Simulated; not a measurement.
# Timings for C2H6ClSi: r²SCAN and PBE0

C2H6ClSi (SMILES C[Si+](C)Cl) has 10 atoms, and is taken here with a charge of +1 and with spin multiplicity 3, which need not be its ground state. A run at the PBE0/def2-TZVPD level (217 basis functions) took 14 s, on 2 threads of an Arm Neoverse V1. Every run below took under a minute.

Neighbour distances: Si–Cl 2.00 Å, Si–C 1.83 Å, C–H 1.10 to 1.11 Å. Single point, run with an electronic-structure code. Settings: def2-TZVPD (217 functions); unrestricted. PBE0 took 14 s on 2 threads of an Arm Neoverse V1. Result: energy −828.79764 hartree.

Another geometry was used too. Neighbour distances: Si–Cl 1.96 Å, Si–C 1.88 Å, C–H 1.09 Å. Single point, computed with an electronic-structure code. Settings: def2-SVP (94 functions); unrestricted; no search from other starts. r²SCAN-D4 took 3.6 s on 2 threads of an Arm Neoverse V1. Result: energy −828.72003 hartree.

The PBE0/def2-TZVPD run was launched with `dft run input.yaml --threads 2 --pin off --max-ram 4350MiB --events-out events.jsonl --progress --plain --runs-dir runs`.

Times are wall-clock times, each measured once on a shared host, where other jobs can slow it. The times of the program are those of a development build of December 2026. Unless noted, its times include a search for a lower state from other starts. Results belong to these settings; their convergence is not shown here.
